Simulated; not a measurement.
# How long does PBE0 take for CH9N3Zr?

CH9N3Zr (SMILES [CH3][Zr]([NH2])([NH2])[NH2]) has 14 atoms, and is taken here as neutral and with spin multiplicity 3, which need not be its ground state. A run at the PBE0/def2-SVPD level (186 basis functions) took 1.7 min, on 2 threads of an Arm Neoverse V1.

Neighbour distances: Zr–N 2.04 Å, Zr–C 2.25 Å, N–H 1.02 Å, C–H 1.11 Å. Single point, run with an electronic-structure code. Settings: def2-SVPD (186 functions); unrestricted; core potential. PBE0 took 1.7 min on 2 threads of an Arm Neoverse V1. Result: energy −254.36981 hartree.

Another geometry was used too. Neighbour distances: Zr–N 2.04 to 2.05 Å, Zr–C 2.25 Å, N–H 1.03 Å, C–H 1.10 to 1.11 Å. Single point, run with an electronic-structure code. Settings: def2-SVP (132 functions); unrestricted; no search from other starts; core potential. r²SCAN-D4 took 9.3 s on 2 threads of an Arm Neoverse V1. Result: energy −254.51462 hartree.

The PBE0/def2-SVPD run was launched with `dft run input.yaml --threads 2 --pin off --max-ram 6090MiB --events-out events.jsonl --progress --plain --runs-dir runs`.

Times are wall-clock times, each measured once on a shared host, where other jobs can slow it. The times of the program are those of a development build of December 2026. Unless noted, its times include a search for a lower state from other starts. The results hold for the settings shown, and need not be converged.
